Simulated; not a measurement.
# CNPSe: results and run times by method

CNPSe (SMILES N#CP=[Se]) has 4 atoms, and is taken here as neutral and with spin multiplicity 3, which need not be its ground state. A run at the PBE0/def2-TZVPD level (174 basis functions) finished in 36 s, on 1 thread of an Intel Xeon at 2.5 GHz (Skylake/Cascade Lake). Every run below took under a minute.

Neighbour distances: P–Se 2.07 Å, C–P 1.80 Å, C–N 1.16 Å. Single point, computed with an electronic-structure code. Settings: def2-TZVPD (174 functions); unrestricted. PBE0 took 36 s on 1 thread of an Intel Xeon at 2.5 GHz (Skylake/Cascade Lake). Result: energy −2835.22980 hartree.

Another geometry was used too. Neighbour distances: P–Se 2.08 Å, C–P 1.78 Å, C–N 1.15 Å. Single point, run with an electronic-structure code. Settings: def2-SVP (78 functions); unrestricted; no search from other starts. r²SCAN-D4 took 11 s on 1 thread of an Intel Xeon at 2.5 GHz (Skylake/Cascade Lake). Result: energy −2835.15089 hartree.

A busy host probably lengthened the run of r²SCAN-D4.

The PBE0/def2-TZVPD run was launched with `dft run input.yaml --threads 1 --pin off --max-ram 2610MiB --events-out events.jsonl --progress --plain --runs-dir runs`.

Each time is the wall time of a single run on a host shared with other jobs, which makes it rough. The times of the program are those of a development build of December 2026. Unless noted, its times include a search for a lower state from other starts. Results belong to these settings; their convergence is not shown here.
